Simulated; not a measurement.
# What LDA and CCSD(T) cost for C2H6SiTe

C2H6SiTe (SMILES [TeH][SiH]1CC1) has 10 atoms, and is taken here as neutral and with spin multiplicity 1. A run at the CCSD(T)/def2-TZVPP level (238 basis functions) needed 2.5 min, on 4 threads of an Arm Neoverse V2. Every run below took under five minutes.

Neighbour distances include: Si–Te 2.47 Å, Si–C 1.85 Å, C–C 1.54 Å, Te–H 1.66 Å. Single points, computed with an electronic-structure code. Settings: core potential. Each run used 4 threads of an Arm Neoverse V2.

| Method | Basis | Energy (hartree) | Correlation energy (hartree) | HOMO–LUMO gap (eV) | Dipole (D) | Wall time | Notes |
| --- | --- | --- | --- | --- | --- | --- | --- |
| LDA | def2-TZVPP (238 functions) | −635.05630 | – | 3.94 | – | 1.1 s |  |
| revPBE-D4 | def2-TZVPP (238 functions) | −637.34724 | – | 3.97 | – | 1.8 s |  |
| B97M-V | def2-TZVPP (238 functions) | −637.28030 | – | 4.33 | – | 8.5 s |  |
| r²SCAN-D4 | def2-TZVPP (238 functions) | −637.39199 | – | 4.39 | 0.70 | 4.6 s | also forces |
| HSE06-D4 | def2-TZVPP (238 functions) | −637.14598 | – | 5.02 | – | 3.0 s |  |
| PBE0-D4 | def2-TZVPP (238 functions) | −637.15986 | – | 5.78 | – | 2.6 s |  |
| r²SCANh-D4 | def2-TZVPP (238 functions) | −637.37647 | – | 5.06 | – | 4.8 s |  |
| B2PLYP | def2-TZVPP (238 functions) | −636.98204 | – | – | – | 5.0 s | 11 frozen orbitals |
| MP2 | def2-QZVPP (446 functions) | −636.31345 | −1.12229 | – | – | 18 s | 11 frozen orbitals |
| RPA@PBE | def2-TZVPP (238 functions) | −636.52934 | −1.39966 | – | – | 6.0 s | 11 frozen orbitals |
| CCSD(T) | def2-TZVPP (238 functions) | −636.15364 | −0.97677 | – | – | 2.5 min | 11 frozen orbitals |

On like hardware and at like settings, B2PLYP/def2-TZVPP took about 4.4 times as long as LDA/def2-TZVPP, RPA@PBE/def2-TZVPP about 5.2 times and CCSD(T)/def2-TZVPP about 130 times. No ratio to LDA/def2-TZVPP is drawn for r²SCAN-D4/def2-TZVPP or MP2/def2-QZVPP, since the runs differ in settings.

The CCSD(T)/def2-TZVPP run was launched with `dft run in.yaml --threads 4 --pin off --events-out ev --progress --plain --max-ram 10444MiB`.

Times are wall-clock times, each measured once on a host shared with other jobs, which makes it rough. The program was a development build of December 2026, and later builds may differ in speed. Unless noted, its times include a search for a lower state from other starts. The results hold for the settings shown, and need not be converged.
